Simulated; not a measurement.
# What PBE and CCSD(T) cost for CH9NSi

CH9NSi has 12 atoms, and is taken here as neutral and with spin multiplicity 1. A run at the CCSD(T)/def2-TZVPP level (230 basis functions) took 43 s, on 4 threads of an Arm Neoverse V2.

Neighbour distances: Si–N 1.72 Å, Si–H 1.49 Å, N–H 1.01 Å, C–H 1.09 Å. No bond of normal length joins SiNH5 and CH4, which come within 2.73 Å. The geometry need not be a minimum. Single points, run with an electronic-structure code. Hardware for each run: 4 threads of an Arm Neoverse V2.

| Method | Basis | Energy (hartree) | Correlation energy (hartree) | HOMO–LUMO gap (eV) | Wall time | Notes |
| --- | --- | --- | --- | --- | --- | --- |
| LDA | def2-TZVPP (230 functions) | −385.75958 | – | – | 0.70 s |  |
| PBE-D4 | def2-TZVPP (230 functions) | −387.54132 | – | – | 1.1 s |  |
| B97M-V | def2-TZVPP (230 functions) | −387.74838 | – | – | 4.8 s |  |
| r²SCAN-D4 | def2-TZVPP (230 functions) | −387.74256 | – | – | 2.0 s |  |
| HF | STO-3G (28 functions) | −381.97177 | – | – | 0.10 s |  |
| B3LYP-D4 | def2-TZVPP (230 functions) | −387.87809 | – | – | 1.3 s |  |
| PBE0-D4 | def2-TZVPP (230 functions) | −387.58931 | – | 7.79 | 1.4 s |  |
| ωB97M-V | def2-TZVPP (230 functions) | −387.73840 | – | – | 4.4 s |  |
| PBE-QIDH | def2-TZVPP (230 functions) | −387.49142 | – | – | 2.7 s | 7 frozen orbitals |
| MP2 | def2-QZVPP (454 functions) | −387.16806 | −0.58936 | – | 10 s | 7 frozen orbitals |
| RPA@PBE | def2-TZVPP (230 functions) | −387.51430 | −0.98624 | – | 3.0 s | 7 frozen orbitals |
| CCSD(T) | def2-TZVPP (230 functions) | −387.18566 | −0.62174 | – | 43 s | 7 frozen orbitals |

At the same numerical settings on the same kind of machine, PBE-QIDH/def2-TZVPP took about 2.5 times as long as PBE-D4/def2-TZVPP, RPA@PBE/def2-TZVPP about 2.7 times and CCSD(T)/def2-TZVPP about 39 times. No ratio to PBE-D4/def2-TZVPP is drawn for MP2/def2-QZVPP, since the runs differ in settings.

The CCSD(T)/def2-TZVPP run was launched with `dft run in.yaml --threads 4 --pin off --events-out ev --progress --plain --max-ram 9574MiB`.

Each time is the wall time of a single run on a host shared with other jobs, which makes it rough. The times of the program are those of a development build of December 2026. Unless noted, its times include a search for a lower state from other starts. The results hold for the settings shown, and need not be converged.
